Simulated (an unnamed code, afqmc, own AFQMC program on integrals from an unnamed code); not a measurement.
# What PBE and CCSD(T) cost for ZrSiNH5OI2

ZrSiNH5OI2 has 11 atoms, and is taken here as neutral and with spin multiplicity 1. A run at the CCSD(T)/def2-TZVPP level (330 basis functions) finished in 9.0 s in the unnamed code, on one NVIDIA H100 GPU and 1 thread of an AMD EPYC 7R13 (Zen 3).

Neighbour distances include: Zr–I 2.74 Å, Zr–O 1.91 Å, Zr–N 2.00 Å, Si–O 1.68 Å. Single points, run with the unnamed code. Settings: core potential. Each one ran with one NVIDIA H100 GPU and 1 thread of an AMD EPYC 7R13 (Zen 3).

| Method | Basis | Energy (hartree) | Correlation energy (hartree) | Wall time | Notes |
| --- | --- | --- | --- | --- | --- |
| PBE | def2-TZVP (269 functions) | −1064.99981 | – | 2.9 s | unrestricted |
| r²SCAN | def2-TZVP (269 functions) | −1065.48259 | – | 4.0 s | unrestricted |
| HF | def2-SVP (154 functions) | −1061.10147 | – | 1.9 s | unrestricted |
| B3LYP | def2-TZVP (269 functions) | −1065.54782 | – | 2.9 s | unrestricted |
| PBE0 | def2-TZVP (269 functions) | −1065.05765 | – | 2.9 s | unrestricted |
| ωB97M-V | def2-TZVP (269 functions) | −1065.12460 | – | 7.0 s | unrestricted |
| B2PLYP | def2-TZVP (269 functions) | −1064.39295 | – | 4.1 s | 29 frozen orbitals; unrestricted |
| MP2 | def2-QZVPP (579 functions) | −1062.48496 | −1.06035 | 6.0 s | 29 frozen orbitals |
| CCSD(T) | def2-TZVPP (330 functions) | −1062.46536 | −1.06301 | 9.0 s | 29 frozen orbitals |

No ratio to PBE/def2-TZVP is drawn for the higher levels, because of different settings or searches for a lower state.

The geometry is the same as above. Single point, computed with afqmc (an in-house AFQMC program). Settings: def2-SVP (154 functions); 38 correlated electrons; integrals made beforehand. AFQMC/CISD (phaseless, with the CISD trial state; statistical error 0.50 millihartree) result: energy −1061.92887 hartree.

The CCSD(T)/def2-TZVPP run was launched with `dft run in.yaml --threads 1 --pin off --events-out ev --progress --plain --max-ram 16896MiB --backend cuda --devices 0, --max-vram 18GiB`.

Times are wall-clock times, each measured once on a host shared with other jobs, which makes it rough. Other jobs may have used the GPU too. The unnamed code was a development build of December 2026, and later builds may differ in speed. Unless noted, its times include a search for a lower state from other starts. The results hold for the settings shown, and need not be converged.
